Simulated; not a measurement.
# K2PdBr6: results and run times by method

The system is a crystal of composition K2PdBr6. A relaxation of cell and atoms at the r²SCAN level (9 atoms, 6×6×6 k mesh) needed 1.7 min, on 1 thread of an Arm Neoverse V1.

Starting cell: 9 atoms, space group Fm-3m, edges of 7.292 Å, angles of 60°, 30.47 Å³ per atom. Relaxations of cell and atoms, computed with an electronic-structure code. Settings: no spin polarisation.
- PBE (plane waves to 420 eV with PAW; 6×6×6 mesh): 72 s on 1 thread of an Arm Neoverse V1; relaxed volume 32.36 Å³/atom, gap 0.50 eV
- PBEsol (plane waves to 420 eV with PAW; 4×4×4 mesh; also fields on a grid): 16 s on 4 threads of an AMD EPYC (Zen 3); relaxed volume 29.37 Å³/atom, gap 0.32 eV
- r²SCAN (plane waves to 500 eV with PAW; 6×6×6 mesh): 1.7 min on 1 thread of an Arm Neoverse V1; relaxed volume 30.59 Å³/atom, gap 0.61 eV

No ratio to PBE is drawn for r²SCAN, since the runs differ in settings.

The r²SCAN run was launched with `dft run input.yaml --threads 1 --pin off --max-ram 2560MiB --backend cpu --events-out ev --progress --plain --runs-dir out`.

Times are wall-clock times, each measured once on a host shared with other jobs, which makes it rough. The times of the program are those of a development build of December 2026. Gaps are read on the k mesh, which can miss the band edges. Results belong to these settings; their convergence is not shown here.
